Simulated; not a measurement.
# CCl2SiSn: results and run times by method

CCl2SiSn (SMILES Cl[C]1=[Si][Sn+]1[Cl]) has 5 atoms, and is taken here with a charge of +1 and with spin multiplicity 2. A run at the CCSD(T)/def2-SVP level (94 basis functions) needed 21 s, on 2 threads of an Intel Xeon Platinum 8375C (Ice Lake).

Neighbour distances include: Sn–Cl 2.34 Å, Sn–Si 2.81 Å, Sn–C 2.43 Å, C–Cl 1.64 Å. Single points, run with an electronic-structure code. Settings: unrestricted; core potential. Each one ran with 2 threads of an Intel Xeon Platinum 8375C (Ice Lake).

| Method | Basis | Energy (hartree) | Correlation energy (hartree) | Wall time | Notes |
| --- | --- | --- | --- | --- | --- |
| MP2 | def2-TZVPP (207 functions) | −1459.78632 | −0.89262 | 42 s | 20 frozen orbitals |
| CCSD(T) | def2-SVP (94 functions) | −1459.03489 | −0.61751 | 21 s | 20 frozen orbitals |

No ratio is drawn from the two times, since the runs differ in settings. ⟨S²⟩ of the unrestricted determinant reaches 1.07, against 0.75 for a pure spin state.

The CCSD(T)/def2-SVP run was launched with `dft run input.yaml --threads 2 --pin off --max-ram 4350MiB --events-out events.jsonl --progress --plain --runs-dir runs`.

Times are wall-clock times, each measured once on a host shared with other jobs, which makes it rough. The times of the program are those of a development build of December 2026. Unless noted, its times include a search for a lower state from other starts. Results belong to these settings; their convergence is not shown here.
